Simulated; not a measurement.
GeF at 11 levels of theory: results, times and hardware

GeF has 2 atoms, and is taken here with a charge of −1 and with spin multiplicity 5, which need not be its ground state. A run at the CCSDT(Q)/aug-cc-pVDZ level (59 basis functions) needed 62 s, on 1 thread of an Intel Xeon Platinum 8488C (Sapphire Rapids).

Neighbour distances: Ge–F 1.86 Å. Single points, computed with an electronic-structure code. Settings: unrestricted.

Method    Basis                        Energy (hartree)  Correlation energy (hartree)  Wall time  Hardware                                               Notes
PBE       aug-cc-pVDZ (59 functions)   −2176.26117       –                             2.5 s      1 thread, Intel Xeon Platinum 8488C (Sapphire Rapids)
r²SCAN    aug-cc-pVDZ (59 functions)   −2176.61795       –                             2.4 s      1 thread, Intel Xeon Platinum 8488C (Sapphire Rapids)
HF        aug-cc-pVDZ (59 functions)   −2174.65803       –                             3.5 s      1 thread, Intel Xeon Platinum 8488C (Sapphire Rapids)
B3LYP     aug-cc-pVDZ (59 functions)   −2176.70355       –                             2.7 s      1 thread, Intel Xeon Platinum 8488C (Sapphire Rapids)
PBE0      aug-cc-pVDZ (59 functions)   −2176.30964       –                             3.1 s      1 thread, Intel Xeon Platinum 8488C (Sapphire Rapids)
ωB97M-V   aug-cc-pVDZ (59 functions)   −2176.52043       –                             10 s       1 thread, Intel Xeon Platinum 8488C (Sapphire Rapids)
B2PLYP    aug-cc-pVDZ (59 functions)   −2176.17930       –                             5.0 s      1 thread, Intel Xeon Platinum 8488C (Sapphire Rapids)  15 frozen orbitals
MP2       def2-mTZVP (55 functions)    −2175.04414       −0.35951                      1.6 s      1 thread, Intel Xeon Platinum 8488C (Sapphire Rapids)  10 frozen orbitals
RPA@PBE   aug-cc-pVDZ (59 functions)   −2175.04233       −0.42498                      6.0 s      1 thread, Intel Xeon Platinum 8488C (Sapphire Rapids)  15 frozen orbitals
CCSD(T)   aug-cc-pVDZ (59 functions)   −2174.93288       −0.27485                      22 s       1 thread, Intel Xeon Platinum 8488C (Sapphire Rapids)  15 frozen orbitals
CCSD(T)   aug-cc-pVTZ (105 functions)  −2175.09635       −0.33994                      17 s       1 × NVIDIA H100 + 2 threads, AMD EPYC 7R13 (Zen 3)     15 frozen orbitals; also forces
CCSDT(Q)  aug-cc-pVDZ (59 functions)   −2174.93433       −0.27629                      62 s       1 thread, Intel Xeon Platinum 8488C (Sapphire Rapids)  15 frozen orbitals

No ratio to PBE/aug-cc-pVDZ is drawn for the higher levels, because of different hardware or settings or searches for a lower state. The highest filled level lies above zero in at least one run, where the extra charge is then held only by the finite basis. CCSDT(Q)/aug-cc-pVDZ lies 1.45 millihartree below CCSD(T)/aug-cc-pVDZ. The T1 diagnostic reaches 0.046, so coupled cluster is less dependable here than usual.

The CCSDT(Q)/aug-cc-pVDZ run was launched with:
    dft run in.yaml --threads 1 --pin off --events-out ev --progress --plain --max-ram 2393MiB

Each time is the wall time of a single run on a host shared with other jobs, which makes it rough. Other jobs may have used the GPU too. The times of the program are those of a development build of December 2026. Unless noted, its times include a search for a lower state from other starts. Results belong to these settings; their convergence is not shown here.
